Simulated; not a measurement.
The cost of calculations on BSiPH2F2

BSiPH2F2 (SMILES BP(F)#[Si]F) has 7 atoms, and is taken here as neutral and with spin multiplicity 1. A run at the r²SCAN-D4/def2-SVP level (88 basis functions) needed 2.1 s, on 1 thread of an AMD EPYC 7R43 (Zen 3). Every run below took under ten seconds.

Neighbour distances include: Si–P 2.24 Å, P–F 1.67 Å, Si–F 1.64 Å, B–P 1.83 Å. Single points, computed with an electronic-structure code. Hardware for each run: 1 thread of an AMD EPYC 7R43 (Zen 3).

Method     Basis                    Energy (hartree)  HOMO–LUMO gap (eV)  Wall time  Notes
r²SCAN-D4  def2-SVP (88 functions)  −856.06422        2.73                2.1 s      no search from other starts
HF         STO-3G (35 functions)    −844.09536        –                   0.22 s

No ratio is drawn from the two times, since the runs differ in settings.

The r²SCAN-D4/def2-SVP run was launched with:
    dft run input.yaml --threads 1 --pin off --max-ram 2610MiB --events-out events.jsonl --progress --plain --runs-dir runs

Times are wall-clock times, each measured once on a shared host, where other jobs can slow it. The times of the program are those of a development build of December 2026. Unless noted, its times include a search for a lower state from other starts. Results belong to these settings; their convergence is not shown here.
